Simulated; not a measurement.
# What PBE and PBE0 cost for PdP2HBrF6

PdP2HBrF6 has 11 atoms, and is taken here with a charge of +1 and with spin multiplicity 2. A run at the PBE0-D4/def2-TZVP level (354 basis functions) needed 4.3 min, on 4 threads of an Arm Neoverse N1, building on an earlier run. Every run below took under five minutes.

Neighbour distances: Pd–Br 2.46 Å, Pd–P 2.28 Å, P–F 1.55 to 1.56 Å, Pd–H 1.54 Å. Single points, run with an electronic-structure code. Settings: def2-TZVP (354 functions); unrestricted; no search from other starts; core potential; started from an earlier run. Hardware for each run: 4 threads of an Arm Neoverse N1.

| Method | Energy (hartree) | Wall time |
| --- | --- | --- |
| PBE-D4 | −3983.51248 | 24 s |
| PBE0-D4 | −3983.59623 | 4.3 min |

No cost ratio is given, because of a start from an earlier run.

The PBE0-D4 run was launched with `dft run in.yaml --threads 4 --pin off --events-out ev --progress --plain --max-ram 8704MiB`.

Each time is the wall time of a single run on a shared host, where other jobs can slow it. The program was a development build of December 2026, and later builds may differ in speed. The results hold for the settings shown, and need not be converged.
